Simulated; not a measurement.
# How long does CCSD(T) take for C5H4O2Se?

C5H4O2Se (SMILES O=COc1ccc[se]1) has 12 atoms, and is taken here as neutral and with spin multiplicity 1. A run at the CCSD(T)/def2-SVP level (150 basis functions) finished in 57 s, on 4 threads of an Arm Neoverse V1. Every run below took under a minute.

Neighbour distances: C–Se 1.88 to 1.89 Å, C–O 1.20 to 1.37 Å, C–C 1.37 to 1.43 Å, C–H 1.09 to 1.11 Å. Single points, computed with an electronic-structure code. Each run used 4 threads of an Arm Neoverse V1.

| Method | Basis | Energy (hartree) | Correlation energy (hartree) | Wall time | Notes |
| --- | --- | --- | --- | --- | --- |
| MP2 | def2-TZVPP (321 functions) | −2742.85451 | −1.52115 | 12 s | 16 frozen orbitals |
| CCSD(T) | def2-SVP (150 functions) | −2741.96135 | −1.32249 | 57 s | 16 frozen orbitals |

No ratio is drawn from the two times, since the runs differ in settings.

Another geometry was used too. Neighbour distances: C–Se 1.85 to 1.87 Å, C–O 1.20 to 1.37 Å, C–C 1.36 to 1.41 Å, C–H 1.07 to 1.10 Å. Single point, run with an electronic-structure code. Settings: def2-SVP (150 functions); no search from other starts. r²SCAN-D4 took 2.5 s on 4 threads of an Arm Neoverse V1. Result: energy −2744.18104 hartree.

The CCSD(T)/def2-SVP run was launched with `dft run input.yaml --threads 4 --pin off --max-ram 7830MiB --events-out events.jsonl --progress --plain --runs-dir runs`.

Each time is the wall time of a single run on a host shared with other jobs, which makes it rough. The program was a development build of December 2026, and later builds may differ in speed. Unless noted, its times include a search for a lower state from other starts. Results belong to these settings; their convergence is not shown here.
